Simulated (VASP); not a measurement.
# Timings for C6H2: PBE and r²SCAN

The system is a slab of composition C6H2. A run at the r²SCAN+rVV10 level (8 atoms, 7×7×1 k mesh) finished in 19 min in VASP, with 1 MPI rank on an Intel Xeon.

Starting cell: 8 atoms, edges of 2.525, 2.525 and 20.920 Å, angles of 90°, 90° and 120°. Relaxation of the atoms, run with VASP 6.6.1. Settings: plane waves to 520 eV with PAW (C, H); a 12×12×1 k mesh; no spin polarisation. PBE took 4.8 min with 1 MPI rank on an Intel Xeon. Result: gap 2.87 eV.

Another structure of this composition: 8 atoms, edges of 4.268, 4.268 and 20.000 Å, angles of 90°, 90° and 120°. Single point with forces and stress, run with VASP 6.6.1. Settings: plane waves to 580 eV with PAW (C, H); a 7×7×1 k mesh; no spin polarisation. r²SCAN+rVV10 took 19 min with 1 MPI rank on an Intel Xeon. Result: no gap, largest force 0.014 eV/Å.

The time of r²SCAN+rVV10 includes a first step with PBE, which took 3.6 min.

Each step of the r²SCAN+rVV10 run was launched with `mpirun -np 1 vasp_std > vasp.out`.

Times are wall-clock times, each measured once on a host shared with other jobs, which makes it rough. Gaps lie between the cell's highest filled and lowest empty level on the k mesh. The results hold for the settings shown, and need not be converged.
